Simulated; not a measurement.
# What PBE and PBE0 cost for C2H9AlSn

C2H9AlSn (SMILES [CH3][SnH2][CH2][AlH2]) has 13 atoms, and is taken here as neutral and with spin multiplicity 1. A geometry optimisation at the PBE0-D4/def2-TZVP level (203 basis functions) finished in 1.8 min, on 4 threads of an Arm Neoverse V1. Every run below took under five minutes.

Neighbour distances at the start include: Sn–C 2.17 to 2.19 Å, Al–C 1.95 Å, Sn–H 1.74 Å, Al–H 1.60 Å. Geometry optimisation, run with an electronic-structure code. Settings: def2-TZVP (203 functions); core potential. PBE0-D4 took 1.8 min on 4 threads of an Arm Neoverse V1. Result: energy −538.15465 hartree, dipole 1.72 D.

Neighbour distances at the start include: Sn–C 2.08 to 2.12 Å, Al–C 1.98 Å, Sn–H 1.73 to 1.77 Å, Al–H 1.54 to 1.72 Å. Geometry optimisation, run with an electronic-structure code. Settings: def2-SVP (117 functions); core potential. PBE-D4 took 22 s on 4 threads of an Arm Neoverse V1. Result: energy −537.91128 hartree, dipole 1.25 D.

The PBE0-D4/def2-TZVP run was launched with `dft run in.yaml --threads 4 --pin off --events-out ev --progress --plain --max-ram 10444MiB`.

Times are wall-clock times, each measured once on a shared host, where other jobs can slow it. The times of the program are those of a development build of December 2026. Unless noted, its times include a search for a lower state from other starts. The results hold for the settings shown, and need not be converged.
